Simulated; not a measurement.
# What PBE and PBE0 cost for Cu3Cl6

Cu3Cl6 has 9 atoms, and is taken here with a charge of +1 and with spin multiplicity 1. A run at the PBE0-D4/def2-TZVP level (357 basis functions) needed 48 s, on 4 threads of an Arm Neoverse V1, building on an earlier run. Every run below took under a minute.

Neighbour distances: Cu–Cu 2.80 to 2.85 Å, Cu–Cl 2.11 to 2.71 Å. Single points, computed with an electronic-structure code. Settings: def2-TZVP (357 functions); no search from other starts; started from an earlier run. Hardware for each run: 4 threads of an Arm Neoverse V1.

| Method | Energy (hartree) | HOMO–LUMO gap (eV) | Wall time |
| --- | --- | --- | --- |
| PBE-D4 | −7680.95106 | 0.13 | 14 s |
| PBE0-D4 | −7681.08089 | 1.46 | 48 s |

No ratio is drawn from the two times, because of a start from an earlier run.

The PBE0-D4 run was launched with `dft run in.yaml --threads 4 --pin off --events-out ev --progress --plain --max-ram 6963MiB`.

Times are wall-clock times, each measured once on a shared host, where other jobs can slow it. The program was a development build of December 2026, and later builds may differ in speed. Results belong to these settings; their convergence is not shown here.
